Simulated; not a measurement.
# The cost of calculations on ZnSi23O47

The system is a supercell of composition ZnSi23O47 with a charge of +1 per cell. A run at the r²SCAN level (71 atoms, 1×1×1 k mesh) took 4.5 s, on one NVIDIA H100 GPU and 4 threads of an AMD EPYC 7R13 (Zen 3). Every run below took under a minute.

Cell: 71 atoms, edges of 10.042, 10.042 and 11.019 Å, angles of 90°, 90° and 120°, 13.55 Å³ per atom. Single points with forces, run with an electronic-structure code. Settings: spin-polarised; total moment held. Hardware for each run: one NVIDIA H100 GPU and 4 threads of an AMD EPYC 7R13 (Zen 3).
- PBE (plane waves to 420 eV with PAW (an earlier set); 2×2×2 shifted mesh; started from an earlier run; also populations, field gradients and analysis of states): 13 s; gap 0.21 eV, largest force 0.062 eV/Å, net moment 1.00 μB
- r²SCAN (plane waves to 500 eV with PAW (an earlier set); 1×1×1 mesh): 4.5 s; gap 0.36 eV, largest force 0.427 eV/Å, net moment 1.00 μB

No ratio is drawn from the two times, since the runs differ in settings.

Each time is the wall time of a single run on a shared host, where other jobs can slow it. Other jobs may have used the GPU too. The times of the program are those of a development build of December 2026. With spin, its times can include a search for a lower state. Gaps lie between the cell's highest filled and lowest empty level on the k mesh. The 1×1×1 mesh is coarse, and a denser one would cost more. Results belong to these settings; their convergence is not shown here.
